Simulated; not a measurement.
# Timings for AlSiH5OF2: HF and PBE0

AlSiH5OF2 has 10 atoms, and is taken here as neutral and with spin multiplicity 1. A geometry optimisation at the PBE0/6-31G* level (93 basis functions) needed 45 s, on 2 threads of an Arm Neoverse V2. Every run below took under a minute.

Neighbour distances at the start: Al–Si 2.35 Å, Al–F 1.65 Å, Si–H 1.49 to 1.50 Å, O–H 0.97 Å. No bond of normal length joins AlSiH3F2 and H2O, which come within 2.07 Å. Geometry optimisation, computed with an electronic-structure code. Settings: 6-31G* (93 functions). PBE0 took 45 s on 2 threads of an Arm Neoverse V2. Result: energy −809.46119 hartree, dipole 4.80 D.

Neighbour distances at the start: Al–Si 2.35 Å, Al–F 1.64 Å, Si–H 1.48 Å, O–H 0.95 to 0.97 Å. No bond of normal length joins AlSiH3F2 and H2O, which come within 2.23 Å. Geometry optimisation, computed with an electronic-structure code. Settings: 6-31G* (93 functions). HF took 41 s on 1 thread of an Arm Neoverse V1. Result: energy −807.64795 hartree, dipole 5.66 D.

The PBE0 run was launched with `dft run input.yaml --threads 2 --pin off --max-ram 3072MiB --backend cpu --events-out ev --progress --plain --runs-dir out`.

Each time is the wall time of a single run on a host shared with other jobs, which makes it rough. The times of the program are those of a development build of December 2026. Unless noted, its times include a search for a lower state from other starts. The results hold for the settings shown, and need not be converged.
